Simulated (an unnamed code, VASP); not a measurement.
What r²SCAN cost for NaNbSe3

The system is a crystal of composition NaNbSe3. A relaxation of cell and atoms at the r²SCAN+rVV10 level (10 atoms, 6×6×4 k mesh) finished in 3.6 min in the unnamed code, on 4 threads of an Arm Neoverse V1.

Starting cell: 10 atoms, space group Cmcm, edges of 6.856, 6.856 and 9.578 Å, angles of 90°, 90° and 149.8°, 22.67 Å³ per atom. Relaxation of cell and atoms, run with the unnamed code. Settings: plane waves to 500 eV with PAW; a 6×6×4 k mesh; no spin polarisation. r²SCAN+rVV10 took 3.6 min on 4 threads of an Arm Neoverse V1. Result: relaxed volume 22.87 Å³/atom, no gap.

The cell is the same as at the start above. Single point with forces and stress, run with VASP 6.6.1. Settings: plane waves to 500 eV with PAW (Na_pv, Nb_sv, Se); a 6×6×2 k mesh; no spin polarisation; PBEsol with 1 MPI rank on an Intel Xeon. Result: no gap, pressure 0.0 GPa, largest force 0.009 eV/Å.

The r²SCAN+rVV10 run was launched with:
    dft run input.yaml --threads 4 --pin off --max-ram 4608MiB --backend cpu --events-out ev --progress --plain --runs-dir out

Times are wall-clock times, each measured once on a shared host, where other jobs can slow it. The unnamed code was a development build of December 2026, and later builds may differ in speed. Results belong to these settings; their convergence is not shown here.
